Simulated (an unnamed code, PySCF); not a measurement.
# The cost of calculations on C3H10O2SSi

C3H10O2SSi (SMILES CO[SiH](OC)SC) has 17 atoms, and is taken here as neutral and with spin multiplicity 1. A TDDFT calculation at the PBE0/def2-SVPD level (237 basis functions) finished in PySCF.

Neighbour distances include: Si–S 2.15 Å, C–S 1.82 Å, Si–O 1.61 Å, C–O 1.40 Å. Single points, computed with the unnamed code. Each one ran with 4 threads of an Arm Neoverse V1.
- r²SCAN-D4 (def2-SVP, 156 functions; no search from other starts): 2.3 s; energy −957.93256 hartree
- HF (STO-3G, 53 functions): 0.22 s; energy −944.56571 hartree

No cost ratio is given, since the runs differ in settings.

Another geometry was used too. Neighbour distances include: Si–S 2.15 Å, Si–O 1.61 Å, C–S 1.82 Å, C–O 1.40 Å. TDDFT calculation with polarisability, run with PySCF 2.14.0 (with in-house routines). Settings: def2-SVPD (237 functions); density fitting; PBE0 (6 singlets and 2 triplets). Result: lowest singlet excitation 5.60 eV, HOMO–LUMO gap 7.05 eV.

The r²SCAN-D4/def2-SVP run was launched with `dft run input.yaml --threads 4 --pin off --max-ram 7830MiB --events-out events.jsonl --progress --plain --runs-dir runs`.

Each time is the wall time of a single run on a host shared with other jobs, which makes it rough. The times of the unnamed code are those of a development build of December 2026. Unless noted, its times include a search for a lower state from other starts. The results hold for the settings shown, and need not be converged.
